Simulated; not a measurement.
# How long does CCSD(T) take for C2H4BN?

C2H4BN has 8 atoms, and is taken here as neutral and with spin multiplicity 1. A run at the CCSD(T)/def2-TZVPP level (180 basis functions) needed 32 s, on 2 threads of an Arm Neoverse V2. Every run below took under a minute.

Neighbour distances include: C–N 1.21 to 1.61 Å, C–C 1.60 Å, B–C 1.52 to 1.75 Å, C–H 1.08 Å. Single points, run with an electronic-structure code. Hardware for each run: 2 threads of an Arm Neoverse V2.

| Method | Basis | Energy (hartree) | Correlation energy (hartree) | HOMO–LUMO gap (eV) | Dipole (D) | Wall time | Notes |
| --- | --- | --- | --- | --- | --- | --- | --- |
| LDA | def2-TZVPP (180 functions) | −156.72631 | – | 6.07 | – | 0.90 s |  |
| revPBE-D4 | def2-TZVPP (180 functions) | −158.16677 | – | 6.15 | – | 1.4 s |  |
| B97M-V | def2-TZVPP (180 functions) | −158.19563 | – | 6.76 | – | 6.5 s |  |
| r²SCAN-D4 | def2-TZVPP (180 functions) | −158.09430 | – | 6.60 | 1.31 | 3.6 s | also forces |
| HSE06-D4 | def2-TZVPP (180 functions) | −157.98587 | – | 7.68 | – | 2.1 s |  |
| PBE0-D4 | def2-TZVPP (180 functions) | −157.99539 | – | 8.47 | – | 1.9 s |  |
| ωB97X-V | def2-TZVPP (180 functions) | −158.14117 | – | 13.16 | – | 6.0 s |  |
| B2PLYP | def2-TZVPP (180 functions) | −158.04765 | – | – | – | 3.4 s | 4 frozen orbitals |
| MP2 | def2-QZVPP (348 functions) | −157.83228 | −0.66780 | – | – | 13 s | 4 frozen orbitals |
| RPA@PBE | def2-TZVPP (180 functions) | −158.13997 | −1.02054 | – | – | 3.3 s | 4 frozen orbitals |
| CCSD(T) | def2-TZVPP (180 functions) | −157.83901 | −0.68166 | – | – | 32 s | 4 frozen orbitals |

At the same numerical settings on the same kind of machine, B2PLYP/def2-TZVPP took about 2.3 times as long as revPBE-D4/def2-TZVPP, RPA@PBE/def2-TZVPP about 2.2 times and CCSD(T)/def2-TZVPP about 22 times. No ratio to revPBE-D4/def2-TZVPP is drawn for r²SCAN-D4/def2-TZVPP or MP2/def2-QZVPP, since the runs differ in settings.

The CCSD(T)/def2-TZVPP run was launched with `dft run in.yaml --threads 2 --pin off --events-out ev --progress --plain --max-ram 4352MiB`.

Times are wall-clock times, each measured once on a host shared with other jobs, which makes it rough. The times of the program are those of a development build of December 2026. Unless noted, its times include a search for a lower state from other starts. Results belong to these settings; their convergence is not shown here.
